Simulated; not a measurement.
# Timings for ZnSiH3F: PBE, CCSD(T) and more

ZnSiH3F has 6 atoms, and is taken here as neutral and with spin multiplicity 1. A run at the CCSD(T)/def2-TZVPP level (179 basis functions) needed 50 s, on 2 threads of an Arm Neoverse V2. Every run below took under a minute.

Neighbour distances: Si–F 1.60 Å, Si–H 1.48 Å. No bond of normal length joins SiH3F and Zn, which come within 3.27 Å. Single points, run with an electronic-structure code. Settings: def2-TZVPP (179 functions). Hardware for each run: 2 threads of an Arm Neoverse V2.
- PBE-D4: 1.8 s; energy −2170.12217 hartree
- r²SCAN-D4: 4.8 s; energy −2170.54836 hartree
- B3LYP-D4: 2.9 s; energy −2170.72927 hartree
- PBE0-D4: 3.1 s; energy −2170.16813 hartree, HOMO–LUMO gap 5.70 eV
- ωB97M-V: 9.5 s; energy −2170.48612 hartree
- CCSD(T) (15 frozen orbitals): 50 s; energy −2168.91784 hartree, correlation energy −0.88389 hartree

At the same numerical settings on the same kind of machine, r²SCAN-D4 took about 2.7 times as long as PBE-D4, ωB97M-V about 5.4 times and CCSD(T) about 29 times.

The CCSD(T) run was launched with `dft run in.yaml --threads 2 --pin off --events-out ev --progress --plain --max-ram 4352MiB`.

Each time is the wall time of a single run on a host shared with other jobs, which makes it rough. The times of the program are those of a development build of December 2026. Unless noted, its times include a search for a lower state from other starts. Results belong to these settings; their convergence is not shown here.
